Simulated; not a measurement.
# What PBE and CCSD(T) cost for CH9NO2Si2

CH9NO2Si2 (SMILES C[Si](N)(O)O[SiH3]) has 15 atoms, and is taken here as neutral and with spin multiplicity 1. A run at the CCSD(T)/def2-TZVPP level (334 basis functions) finished in 9.6 s, on one NVIDIA H100 GPU and 2 threads of an AMD EPYC 7R13 (Zen 3).

Neighbour distances include: Si–O 1.63 to 1.64 Å, Si–N 1.72 Å, Si–C 1.85 Å, Si–H 1.48 to 1.49 Å. Single points, computed with an electronic-structure code. Hardware for each run: one NVIDIA H100 GPU and 2 threads of an AMD EPYC 7R13 (Zen 3).

| Method | Basis | Energy (hartree) | Correlation energy (hartree) | HOMO–LUMO gap (eV) | Dipole (D) | Wall time | Notes |
| --- | --- | --- | --- | --- | --- | --- | --- |
| PBE-D4 | def2-TZVPP (334 functions) | −827.44824 | – | 5.51 | 1.82 | 3.2 s | also forces |
| r²SCAN-D4 | def2-TZVPP (334 functions) | −827.85961 | – | 6.32 | 1.84 | 4.6 s | also forces |
| PBE0-D4 | def2-TZVPP (334 functions) | −827.52290 | – | 7.80 | – | 4.1 s |  |
| ωB97M-V | def2-TZVPP (334 functions) | −827.90304 | – | 11.70 | 1.85 | 8.0 s | also forces |
| ωB97X-V | def2-TZVPP (334 functions) | −827.86710 | – | 12.20 | – | 7.5 s |  |
| B2PLYP | def2-TZVPP (334 functions) | −827.62009 | – | – | – | 6.0 s | 14 frozen orbitals |
| MP2 | def2-QZVPP (638 functions) | −826.72476 | −1.19537 | – | – | 4.0 s | 14 frozen orbitals |
| CCSD(T) | def2-TZVPP (334 functions) | −826.69945 | −1.20164 | – | – | 9.6 s | 14 frozen orbitals |

No ratio to PBE-D4/def2-TZVPP is drawn for the higher levels, because of different settings or a GPU on a shared host.

The CCSD(T)/def2-TZVPP run was launched with `dft run in.yaml --threads 2 --pin off --events-out ev --progress --plain --max-ram 22528MiB --backend cuda --devices 0, --max-vram 18GiB`.

Times are wall-clock times, each measured once on a shared host, where other jobs can slow it. Other jobs may have used the GPU too. The program was a development build of December 2026, and later builds may differ in speed. Unless noted, its times include a search for a lower state from other starts. The results hold for the settings shown, and need not be converged.
